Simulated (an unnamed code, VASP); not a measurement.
# How long does r²SCAN take for Ti4Mo?

The system is a crystal of composition Ti4Mo. A run at the r²SCAN level (5 atoms, 14×14×14 k mesh) took 41 s in the unnamed code, on 1 thread of an Intel Xeon 6975P-C (Granite Rapids).

Starting cell: 5 atoms, space group I4/mmm, edges of 8.340 Å, angles of 157.8°, 157.8° and 31.6°, 16.54 Å³ per atom. Relaxation of cell and atoms, computed with VASP 6.6.1. Settings: plane waves to 500 eV with PAW (Mo_sv, Ti_sv); a 7×7×7 k mesh; no spin polarisation; PBE. Result: relaxed volume 16.84 Å³/atom, no gap.

Another cell: 5 atoms, space group I4/mmm, edges of 8.690 Å, angles of 159°, 159° and 29.9°, 16.89 Å³ per atom. Single point with forces and stress, run with the unnamed code. Settings: plane waves to 500 eV with PAW; a 14×14×14 k mesh; no spin polarisation. r²SCAN took 41 s on 1 thread of an Intel Xeon 6975P-C (Granite Rapids). Result: no gap, pressure −1.1 GPa, largest force 0.143 eV/Å.

The r²SCAN run was launched with `dft run input.yaml --threads 1 --pin off --max-ram 2560MiB --backend cpu --events-out ev --progress --plain --runs-dir out`.

Times are wall-clock times, each measured once on a shared host, where other jobs can slow it. The unnamed code was a development build of December 2026, and later builds may differ in speed. Results belong to these settings; their convergence is not shown here.
